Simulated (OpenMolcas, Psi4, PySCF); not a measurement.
C4H9ClO: results and run times by method

C4H9ClO (SMILES CCOCCCl) has 15 atoms, and is taken here as neutral and with spin multiplicity 3, which need not be its ground state. A run at the MP3/6-31G* level (106 basis functions) finished in 36 s in Psi4, on 1 thread of an Intel Xeon 6975P-C (Granite Rapids).

Neighbour distances: C–Cl 1.78 Å, C–O 1.40 to 1.42 Å, C–C 1.52 to 1.53 Å, C–H 1.09 to 1.10 Å. Single points, computed with OpenMolcas 26.06. Each run used 1 thread of an Arm Neoverse V1.

Method   Basis                        Energy (hartree)  Dipole (D)  Notes
PW91     aug-pcseg-1 (223 functions)  −692.89197        2.12        unrestricted; RICD fitting
CCSD(T)  3-21G (76 functions)         −687.88405        –           10 frozen orbitals; restricted open-shell

Another geometry was used too. Neighbour distances: C–Cl 1.78 Å, C–O 1.40 to 1.41 Å, C–C 1.51 to 1.52 Å, C–H 1.09 to 1.10 Å. Single point, run with PySCF 2.14.0. Settings: 6-31G* (106 functions); unrestricted. B3LYP result: energy −693.00181 hartree, dipole 3.72 D.

The geometry is the same as just above. Single points, computed with Psi4 1.11. Settings: 6-31G* (106 functions); unrestricted. Hardware for each run: 1 thread of an Intel Xeon 6975P-C (Granite Rapids).

Method      Energy (hartree)  Correlation energy (hartree)  Wall time  Notes
DSD-PBEP86  −692.08490        –                             2.0 min    10 frozen orbitals; density fitting for correlation
MP3         −691.61458        −0.88158                      36 s       10 frozen orbitals

No cost ratio is given, since the runs differ in settings. A busy host probably lengthened the run of MP3.

The MP3/6-31G* run was launched with:
    python run.py

Times are wall-clock times, each measured once on a shared host, where other jobs can slow it. The results hold for the settings shown, and need not be converged.
